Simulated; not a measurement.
# The cost of calculations on Si3H4F

Si3H4F (SMILES F[Si](=[SiH])[SiH3]) has 8 atoms, and is taken here as neutral and with spin multiplicity 2. A run at the r²SCAN-D4/def2-SVP level (88 basis functions) needed 2.8 s, on 2 threads of an Intel Xeon Platinum 8259CL (Cascade Lake). Every run below took under ten seconds.

Neighbour distances: Si–Si 2.23 to 2.32 Å, Si–F 1.66 Å, Si–H 1.47 to 1.52 Å. Single points, computed with an electronic-structure code. Settings: unrestricted. Each run used 2 threads of an Intel Xeon Platinum 8259CL (Cascade Lake).

| Method | Basis | Energy (hartree) | Wall time | Notes |
| --- | --- | --- | --- | --- |
| r²SCAN-D4 | def2-SVP (88 functions) | −970.20022 | 2.8 s | no search from other starts |
| HF | STO-3G (36 functions) | −957.07311 | 0.62 s |  |

No cost ratio is given, since the runs differ in settings.

The r²SCAN-D4/def2-SVP run was launched with `dft run input.yaml --threads 2 --pin off --max-ram 4350MiB --events-out events.jsonl --progress --plain --runs-dir runs`.

Each time is the wall time of a single run on a host shared with other jobs, which makes it rough. The times of the program are those of a development build of December 2026. Unless noted, its times include a search for a lower state from other starts. Results belong to these settings; their convergence is not shown here.
